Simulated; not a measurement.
# What PBE and HSE06 cost for Ga15N15F

The system is a supercell of composition Ga15N15F. A run at the HSE06 level (31 atoms, 1×1×1 shifted k mesh) needed 2.5 min, on 8 threads of an Arm Neoverse V1, building on an earlier run.

Cell: 31 atoms, edges of 6.437, 6.437 and 10.487 Å, angles of 90°, 90° and 120°, 12.14 Å³ per atom. Single points with forces, run with an electronic-structure code. Settings: a 1×1×1 shifted k mesh; spin-polarised; total moment held. Each one ran with 8 threads of an Arm Neoverse V1.

| Method | Basis | Gap (eV) | Largest force (eV/Å) | Net moment (μB) | Wall time | Notes |
| --- | --- | --- | --- | --- | --- | --- |
| LDA | PAW (an earlier set), 420 eV | 0.41 | 0.431 | 1.00 | 9.2 s |  |
| PBE | PAW (an earlier set), 550 eV | 0.45 | 0.019 | 1.00 | 13 s |  |
| r²SCAN | PAW (an earlier set), 500 eV | 0.61 | 0.263 | 1.00 | 20 s |  |
| HSE06 | PAW (an earlier set), 420 eV | 1.42 | 0.352 | 1.00 | 2.5 min | started from an earlier run; also populations, field gradients and analysis of states |

No ratio to PBE is drawn for r²SCAN or HSE06, since the runs differ in settings. From LDA to HSE06 the gap goes from 0.41 to 1.42 eV. At one k point in this cell, the results of HSE06 may be off.

The HSE06 run was launched with `dft run input.yaml --threads 8 --pin off --max-ram 19783MiB --backend cpu --events-out ev --progress --plain --runs-dir out`.

Each time is the wall time of a single run on a shared host, where other jobs can slow it. The times of the program are those of a development build of December 2026. With spin, its times can include a search for a lower state. Gaps lie between the cell's highest filled and lowest empty level on the k mesh. The 1×1×1 mesh is coarse, and a denser one would cost more. Results belong to these settings; their convergence is not shown here.
